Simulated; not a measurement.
# The cost of calculations on C3

C3 has 3 atoms, and is taken here as neutral and with spin multiplicity 5, which need not be its ground state. A run at the CCSD(T)/def2-TZVPP level (93 basis functions) finished in 1.5 s, on 4 threads of an Arm Neoverse V2, building on an earlier run. Every run below took under ten seconds.

Neighbour distances: C–C 1.27 Å. Single points, computed with an electronic-structure code. Settings: unrestricted. Each one ran with 4 threads of an Arm Neoverse V2.

| Method | Basis | Energy (hartree) | Correlation energy (hartree) | Wall time | Notes |
| --- | --- | --- | --- | --- | --- |
| PBE-D4 | def2-TZVP (93 functions) | −113.81494 | – | 0.45 s | no search from other starts; started from an earlier run |
| revPBE-D4 | def2-TZVP (93 functions) | −113.94539 | – | 0.45 s | no search from other starts; started from an earlier run |
| B97M-V | def2-TZVP (93 functions) | −113.96699 | – | 1.5 s | no search from other starts; started from an earlier run |
| r²SCAN-D4 | def2-TZVP (93 functions) | −113.91434 | – | 1.0 s | no search from other starts; started from an earlier run |
| HF | def2-TZVP (93 functions) | −113.36967 | – | 0.20 s | no search from other starts; started from an earlier run |
| B3LYP-D4 | 6-31G (27 functions) | −113.89671 | – | 0.20 s | no search from other starts |
| HSE06-D4 | def2-TZVP (93 functions) | −113.81755 | – | 0.55 s | no search from other starts; started from an earlier run |
| PBE0-D4 | def2-TZVP (93 functions) | −113.82412 | – | 0.60 s | started from an earlier run |
| PBE-QIDH | def2-TZVP (93 functions) | −113.79261 | – | 0.70 s | 3 frozen orbitals; no search from other starts; started from an earlier run |
| MP2 | def2-TZVP (93 functions) | −113.64752 | −0.27785 | 0.25 s | 3 frozen orbitals; no search from other starts; started from an earlier run |
| RPA@PBE | def2-TZVP (93 functions) | −113.87790 | −0.55606 | 0.60 s | 3 frozen orbitals; no search from other starts; started from an earlier run |
| CCSD(T) | def2-TZVPP (93 functions) | −113.70624 | −0.33658 | 1.5 s | 3 frozen orbitals; no search from other starts; started from an earlier run |

No ratio to PBE-D4/def2-TZVP is drawn for the higher levels, because of different settings or a start from an earlier run. ⟨S²⟩ of the unrestricted determinant reaches 6.45, against 6.00 for a pure spin state. The T1 diagnostic reaches 0.046, so coupled cluster is less dependable here than usual.

The CCSD(T)/def2-TZVPP run was launched with `dft run in.yaml --threads 4 --pin off --events-out ev --progress --plain --max-ram 3916MiB`.

Each time is the wall time of a single run on a shared host, where other jobs can slow it. The program was a development build of December 2026, and later builds may differ in speed. Unless noted, its times include a search for a lower state from other starts. Results belong to these settings; their convergence is not shown here.
